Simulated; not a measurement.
How long does r²SCAN take for K2LaHgBi2?

The system is a crystal of composition K2LaHgBi2. A run at the r²SCAN level (6 atoms, 8×8×4 k mesh) took 51 s, on 1 thread of an Arm Neoverse V2.

Cell: 6 atoms, space group P4/mmm, edges of 3.982, 3.982 and 13.724 Å, angles of 90°, 36.27 Å³ per atom. Single points with forces and stress, computed with an electronic-structure code. Settings: an 8×8×4 k mesh; no spin polarisation. Hardware for each run: 1 thread of an Arm Neoverse V2.

Method  Basis        Gap (eV)  Pressure (GPa)  Largest force (eV/Å)  Wall time  Notes
PBE     PAW, 420 eV  none      0.0             0.001                 1.9 min    also bands on a path, DOS, Bader charges, populations and fields on a grid
r²SCAN  PAW, 500 eV  none      −0.5            0.034                 51 s

No ratio is drawn from the two times, since the runs differ in settings.

The r²SCAN run was launched with:
    dft run input.yaml --threads 1 --pin off --max-ram 2560MiB --backend cpu --events-out ev --progress --plain --runs-dir out

Times are wall-clock times, each measured once on a shared host, where other jobs can slow it. The times of the program are those of a development build of December 2026. Results belong to these settings; their convergence is not shown here.
